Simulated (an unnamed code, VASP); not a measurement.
# SnSe: results and run times by method

The system is a crystal of composition SnSe. A run at the G₀W₀@PBE level (4 atoms, 6×6×2 k mesh) needed 3.9 min in the unnamed code, on 2 threads of an Arm Neoverse V1.

Cell: 4 atoms, space group P6_3/mmc, edges of 5.064, 5.064 and 6.073 Å, angles of 90°, 90° and 120°, 33.73 Å³ per atom. Single points, computed with the unnamed code. Settings: no spin polarisation.

| Method | Basis | k mesh | Gap (eV) | Pressure (GPa) | Wall time | Hardware | Notes |
| --- | --- | --- | --- | --- | --- | --- | --- |
| LDA | PAW, 420 eV | 6×6×4 | 0.36 | −2.4 | 5.1 s | 2 threads, Intel Xeon at 2.7 GHz | also forces, stress and bands on a path |
| PBE | PAW, 420 eV | 6×6×4 | 0.41 | 0.9 | 4.0 s | 2 threads, Arm Neoverse V1 | also forces, stress and bands on a path |
| r²SCAN | PAW, 500 eV | 6×6×4 | 0.58 | 0.0 | 12 s | 2 threads, Intel Xeon at 2.7 GHz | also forces, stress, bands on a path and fields on a grid |
| HSE06 | PAW, 420 eV | 6×6×4 | 0.76 | 0.1 | 5.7 min | 2 threads, Intel Xeon at 2.7 GHz | also forces, stress and bands on a path |
| PBE0 | PAW, 420 eV | 6×6×4 | 1.32 | 0.1 | 5.9 min | 2 threads, Intel Xeon at 2.7 GHz | also forces, stress and bands on a path |
| G₀W₀@PBE | PAW, 420 eV | 6×6×2 | 0.51 | – | 3.9 min | 2 threads, Arm Neoverse V1 | 219 empty bands; screening to 80 eV; contour deformation |

On like hardware and at like settings, PBE0 took about 69 times as long as LDA. No ratio to LDA is drawn for r²SCAN or G₀W₀@PBE, since the runs differ in hardware or settings. The gap is 0.35 eV wider with HSE06 than with PBE. The 0.51 eV of G₀W₀@PBE is a quasiparticle gap; its starting point has 0.38 eV.

Starting cell: 4 atoms, space group P6_3/mmc, edges of 5.100, 5.100 and 6.125 Å, angles of 90°, 90° and 120°, 34.49 Å³ per atom. Relaxations of cell and atoms, run with VASP 6.6.1. Settings: plane waves to 600 eV with PAW (Se, Sn_d); a 6×6×4 k mesh; no spin polarisation.

| Method | Relaxed volume (Å³/atom) | Gap (eV) |
| --- | --- | --- |
| PBEsol | 32.76 | 0.28 |
| r²SCAN | 33.73 | 0.58 |

The cell relaxes to 33.73 Å³ per atom with r²SCAN, against 32.76 with PBEsol.

The G₀W₀@PBE run was launched with `dft run input.yaml --threads 2 --pin off --max-ram 3686MiB --backend cpu --events-out ev --progress --plain --runs-dir out`.

Times are wall-clock times, each measured once on a host shared with other jobs, which makes it rough. The times of the unnamed code are those of a development build of December 2026. Gaps are read on the k mesh, which can miss the band edges. The results hold for the settings shown, and need not be converged.
